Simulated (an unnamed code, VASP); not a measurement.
# Cs2RbCl3: results and run times by method

The system is a crystal of composition Cs2RbCl3. A relaxation of cell and atoms at the r²SCAN+rVV10 level (6 atoms, 4×4×4 k mesh) took 71 s in the unnamed code, on 2 threads of an AMD EPYC 7R13 (Zen 3).

Starting cell: 6 atoms, space group R-3m, edges of 6.393 Å, angles of 80.9°, 42.07 Å³ per atom. Relaxation of cell and atoms, run with the unnamed code. Further output: fields on a grid. Settings: plane waves to 500 eV with PAW; a 4×4×4 k mesh; no spin polarisation. r²SCAN+rVV10 took 71 s on 2 threads of an AMD EPYC 7R13 (Zen 3). Result: relaxed volume 40.29 Å³/atom, gap 4.55 eV.

The cell is the same as at the start above. Single point with forces, stress and fields on a grid, run with VASP 6.6.1. Settings: plane waves to 500 eV with PAW (Cl, Cs_sv, Rb_sv); a 4×4×4 k mesh; no spin polarisation; PBEsol. Result: gap 4.09 eV, pressure 0.1 GPa, largest force 0.013 eV/Å.

The r²SCAN+rVV10 run was launched with `dft run input.yaml --threads 2 --pin off --max-ram 29491MiB --backend cpu --events-out ev --progress --plain --runs-dir out`.

Each time is the wall time of a single run on a host shared with other jobs, which makes it rough. The unnamed code was a development build of December 2026, and later builds may differ in speed. Gaps are read on the k mesh, which can miss the band edges. The results hold for the settings shown, and need not be converged.
